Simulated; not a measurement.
# How long does r²SCAN take for CH7Si2Zn?

CH7Si2Zn (SMILES C[SiH]([SiH2+])[ZnH]) has 11 atoms, and is taken here with a charge of +1 and with spin multiplicity 1. A run at the r²SCAN-D4/def2-SVP level (116 basis functions) took 1.5 s, on 2 threads of an Intel Xeon 6975P-C (Granite Rapids).

Neighbour distances include: Zn–Si 2.47 Å, Si–Si 2.40 Å, Si–C 1.92 Å, Zn–H 1.52 Å. Single points, run with an electronic-structure code. Hardware for each run: 2 threads of an Intel Xeon 6975P-C (Granite Rapids).
- r²SCAN-D4 (def2-SVP, 116 functions; no search from other starts): 1.5 s; energy −2399.80931 hartree, HOMO–LUMO gap 1.91 eV
- HF (STO-3G, 48 functions): 1.7 s; energy −2369.67644 hartree

No ratio is drawn from the two times, since the runs differ in settings.

The r²SCAN-D4/def2-SVP run was launched with `dft run input.yaml --threads 2 --pin off --max-ram 4350MiB --events-out events.jsonl --progress --plain --runs-dir runs`.

Each time is the wall time of a single run on a shared host, where other jobs can slow it. The program was a development build of December 2026, and later builds may differ in speed. Unless noted, its times include a search for a lower state from other starts. The results hold for the settings shown, and need not be converged.
